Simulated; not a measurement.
# What PBE and CCSD(T) cost for C2H6OSeSi

C2H6OSeSi (SMILES O[SiH2]C=C[SeH]) has 11 atoms, and is taken here as neutral and with spin multiplicity 1. A run at the CCSD(T)/def2-TZVPP level (267 basis functions) took 8.7 min, on 4 threads of an Arm Neoverse N1. Every run below took under ten minutes.

Neighbour distances include: C–Se 1.89 Å, Si–O 1.65 Å, Si–C 1.84 Å, C–C 1.33 Å. Single points, run with an electronic-structure code. Each run used 4 threads of an Arm Neoverse N1.

| Method | Basis | Energy (hartree) | Correlation energy (hartree) | HOMO–LUMO gap (eV) | Dipole (D) | Wall time | Notes |
| --- | --- | --- | --- | --- | --- | --- | --- |
| PBE-D4 | def2-TZVPP (267 functions) | −2845.49617 | – | 3.95 | 0.83 | 5.5 s | also forces |
| r²SCAN-D4 | def2-TZVPP (267 functions) | −2846.06794 | – | 4.36 | 0.94 | 11 s | also forces |
| PBE0-D4 | def2-TZVPP (267 functions) | −2845.61001 | – | 5.88 | – | 7.0 s |  |
| ωB97M-V | def2-TZVPP (267 functions) | −2845.96736 | – | 9.90 | 1.06 | 25 s | also forces |
| ωB97X-V | def2-TZVPP (267 functions) | −2845.87108 | – | 10.18 | – | 18 s |  |
| B2PLYP | def2-TZVPP (267 functions) | −2845.56897 | – | – | – | 13 s | 17 frozen orbitals |
| MP2 | def2-QZVPP (510 functions) | −2844.34670 | −1.31269 | – | – | 53 s | 17 frozen orbitals |
| CCSD(T) | def2-TZVPP (267 functions) | −2844.00799 | −1.03795 | – | – | 8.7 min | 17 frozen orbitals |

On like hardware and at like settings, r²SCAN-D4/def2-TZVPP took about 1.9 times as long as PBE-D4/def2-TZVPP, and ωB97M-V/def2-TZVPP about 4.5 times. No ratio to PBE-D4/def2-TZVPP is drawn for the other higher levels, since the runs differ in settings.

The CCSD(T)/def2-TZVPP run was launched with `dft run in.yaml --threads 4 --pin off --events-out ev --progress --plain --max-ram 10444MiB`.

Each time is the wall time of a single run on a shared host, where other jobs can slow it. The program was a development build of December 2026, and later builds may differ in speed. Unless noted, its times include a search for a lower state from other starts. Results belong to these settings; their convergence is not shown here.
